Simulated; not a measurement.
# Timings for Al2H4I2: PBE, CCSD(T) and more

Al2H4I2 has 8 atoms, and is taken here as neutral and with spin multiplicity 1. A run at the CCSD(T)/def2-SVP level (108 basis functions) finished in 7.5 s, on 4 threads of an Arm Neoverse V2, building on an earlier run. Every run below took under a minute.

Neighbour distances: Al–I 2.70 Å, Al–H 1.59 Å. Single points, computed with an electronic-structure code. Settings: no search from other starts; core potential; started from an earlier run. Each run used 4 threads of an Arm Neoverse V2.

| Method | Basis | Energy (hartree) | Correlation energy (hartree) | HOMO–LUMO gap (eV) | Wall time | Notes |
| --- | --- | --- | --- | --- | --- | --- |
| PBE-D4 | def2-TZVP (198 functions) | −1082.51030 | – | 4.66 | 1.9 s |  |
| revPBE-D4 | def2-TZVP (198 functions) | −1082.80319 | – | 4.73 | 2.1 s |  |
| r²SCAN-D4 | def2-TZVP (198 functions) | −1082.99219 | – | 5.27 | 4.6 s |  |
| BHLYP-D4 | def2-TZVP (198 functions) | −1082.73415 | – | 8.47 | 4.2 s |  |
| PBE0-D4 | def2-TZVP (198 functions) | −1082.61592 | – | 6.58 | 3.3 s |  |
| ωB97M-V | def2-TZVP (198 functions) | −1082.73354 | – | 10.40 | 11 s |  |
| MP2 | def2-TZVP (198 functions) | −1080.78718 | −1.16173 | – | 2.9 s | 18 frozen orbitals |
| RPA@PBE | def2-TZVP (198 functions) | −1081.14981 | −1.57739 | – | 5.5 s | 18 frozen orbitals |
| CCSD(T) | def2-SVP (108 functions) | −1079.87024 | −0.43566 | – | 7.5 s | 18 frozen orbitals |

No ratio to PBE-D4/def2-TZVP is drawn for the higher levels, because of different settings or a start from an earlier run.

The CCSD(T)/def2-SVP run was launched with `dft run in.yaml --threads 4 --pin off --events-out ev --progress --plain --max-ram 3916MiB`.

Each time is the wall time of a single run on a host shared with other jobs, which makes it rough. The times of the program are those of a development build of December 2026. The results hold for the settings shown, and need not be converged.
